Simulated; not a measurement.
# CH5AlOTe: results and run times by method

CH5AlOTe (SMILES [AlH2][O]C[TeH]) has 9 atoms, and is taken here as neutral and with spin multiplicity 1. A run at the r²SCAN-D4/def2-SVP level (97 basis functions) finished in 1.1 s, on 2 threads of an Intel Xeon 6975P-C (Granite Rapids).

Neighbour distances include: C–Te 2.18 Å, Al–O 1.64 Å, C–O 1.38 Å, Te–H 1.64 Å. Single points, computed with an electronic-structure code. Hardware for each run: 2 threads of an Intel Xeon 6975P-C (Granite Rapids).
- r²SCAN-D4 (def2-SVP, 97 functions; no search from other starts; core potential): 1.1 s; energy −626.63384 hartree, HOMO–LUMO gap 3.85 eV
- HF (STO-3G, 51 functions): 0.38 s; energy −6900.30468 hartree

No ratio is drawn from the two times, since the runs differ in settings.

The r²SCAN-D4/def2-SVP run was launched with `dft run input.yaml --threads 2 --pin off --max-ram 4350MiB --events-out events.jsonl --progress --plain --runs-dir runs`.

Each time is the wall time of a single run on a shared host, where other jobs can slow it. The program was a development build of December 2026, and later builds may differ in speed. Unless noted, its times include a search for a lower state from other starts. The results hold for the settings shown, and need not be converged.
